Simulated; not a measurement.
# How long does CCSD(T) take for C3H4N2O3S?

C3H4N2O3S (SMILES O=S(=O)(O)c1ncc[nH]1) has 13 atoms, and is taken here as neutral and with spin multiplicity 1. A run at the CCSD(T)/def2-SVP level (150 basis functions) needed 59 s, on 4 threads of an Arm Neoverse V1.

Neighbour distances include: S–O 1.47 to 1.65 Å, C–S 1.78 Å, C–N 1.32 to 1.37 Å, C–C 1.39 Å. Single points, computed with an electronic-structure code. Each one ran with 4 threads of an Arm Neoverse V1.
- MP2 (def2-TZVPP, 346 functions; 13 frozen orbitals): 13 s; energy −848.86884 hartree, correlation energy −1.78552 hartree
- CCSD(T) (def2-SVP, 150 functions; 13 frozen orbitals): 59 s; energy −847.84665 hartree, correlation energy −1.50018 hartree

No cost ratio is given, since the runs differ in settings.

Another geometry was used too. Neighbour distances include: S–O 1.43 to 1.60 Å, C–S 1.77 Å, C–N 1.30 to 1.36 Å, C–C 1.37 Å. Single point, computed with an electronic-structure code. Settings: def2-SVP (150 functions); no search from other starts. r²SCAN-D4 took 2.7 s on 4 threads of an Arm Neoverse V1. Result: energy −849.30027 hartree.

The CCSD(T)/def2-SVP run was launched with `dft run input.yaml --threads 4 --pin off --max-ram 7830MiB --events-out events.jsonl --progress --plain --runs-dir runs`.

Times are wall-clock times, each measured once on a shared host, where other jobs can slow it. The times of the program are those of a development build of December 2026. Unless noted, its times include a search for a lower state from other starts. Results belong to these settings; their convergence is not shown here.
